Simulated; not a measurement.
# Au2Cl2 at 9 levels of theory: results, times and hardware

Au2Cl2 has 4 atoms, and is taken here with a charge of +1 and with spin multiplicity 2. A run at the CCSD(T)/def2-SVP level (100 basis functions) finished in 39 s, on 4 threads of an Arm Neoverse V2, building on an earlier run. Every run below took under a minute.

Neighbour distances: Au–Cl 2.23 to 2.36 Å. Single points, run with an electronic-structure code. Settings: unrestricted; no search from other starts; core potential; started from an earlier run. Each run used 4 threads of an Arm Neoverse V2.

| Method | Basis | Energy (hartree) | Correlation energy (hartree) | Wall time | Notes |
| --- | --- | --- | --- | --- | --- |
| PBE-D4 | def2-TZVP (154 functions) | −1191.35616 | – | 3.7 s |  |
| r²SCAN-D4 | def2-TZVP (154 functions) | −1191.69430 | – | 15 s |  |
| B3LYP-D4 | def2-TZVP (154 functions) | −1191.76892 | – | 8.0 s |  |
| HSE06-D4 | def2-TZVP (154 functions) | −1191.31144 | – | 6.0 s |  |
| LC-ωPBE | def2-TZVP (154 functions) | −1191.41211 | – | 8.0 s |  |
| B2PLYP | def2-TZVP (154 functions) | −1190.97897 | – | 10 s | 10 frozen orbitals |
| MP2 | def2-TZVP (154 functions) | −1189.55379 | −1.16161 | 4.1 s | 10 frozen orbitals |
| RPA@PBE | def2-TZVP (154 functions) | −1189.96243 | −1.67971 | 4.8 s | 10 frozen orbitals |
| CCSD(T) | def2-SVP (100 functions) | −1188.99440 | −0.93377 | 39 s | 10 frozen orbitals |

No ratio to PBE-D4/def2-TZVP is drawn for the higher levels, because of different settings or a start from an earlier run.

The CCSD(T)/def2-SVP run was launched with `dft run in.yaml --threads 4 --pin off --events-out ev --progress --plain --max-ram 3916MiB`.

Times are wall-clock times, each measured once on a shared host, where other jobs can slow it. The program was a development build of December 2026, and later builds may differ in speed. Results belong to these settings; their convergence is not shown here.
